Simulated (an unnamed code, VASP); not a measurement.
# The cost of calculations on GaAlAs2

The system is a crystal of composition GaAlAs2. A run at the r²SCAN level (8 atoms, 8×8×8 k mesh) took 22 min in VASP, with 1 MPI rank on an Intel Xeon.

Cell: 8 atoms, space group I4_1/amd, edges of 6.536 Å, angles of 132.4°, 132.4° and 69.6°, 18.67 Å³ per atom. Single points with forces and stress, run with VASP 6.6.1. Settings: an 8×8×8 k mesh; no spin polarisation.

| Method | Basis | Gap (eV) | Pressure (GPa) | Largest force (eV/Å) | Wall time | Hardware |
| --- | --- | --- | --- | --- | --- | --- |
| PBE | PAW (Al, As, Ga_d), 500 eV | none | 2.5 | 0.008 | 4.0 min | 1 MPI rank, AMD EPYC (Zen 5) |
| r²SCAN | PAW (Al, As, Ga_d), 550 eV | none | 0.0 | 0.028 | 22 min | 1 MPI rank, Intel Xeon |

No cost ratio is given, since the runs differ in hardware and settings. The time of r²SCAN includes a first step with PBE, which took 6.1 min.

Starting cell: 8 atoms, space group I4_1/amd, edges of 6.501 Å, angles of 132.3°, 132.3° and 69.7°, 18.42 Å³ per atom. Relaxation of cell and atoms, run with the unnamed code. Settings: plane waves to 500 eV with PAW; a 6×6×6 k mesh; no spin polarisation; r²SCAN+rVV10. Result: relaxed volume 18.49 Å³/atom, no gap.

Each step of the r²SCAN run was launched with `mpirun -np 1 vasp_std > vasp.out`.

Times are wall-clock times, each measured once on a host shared with other jobs, which makes it rough. Results belong to these settings; their convergence is not shown here.
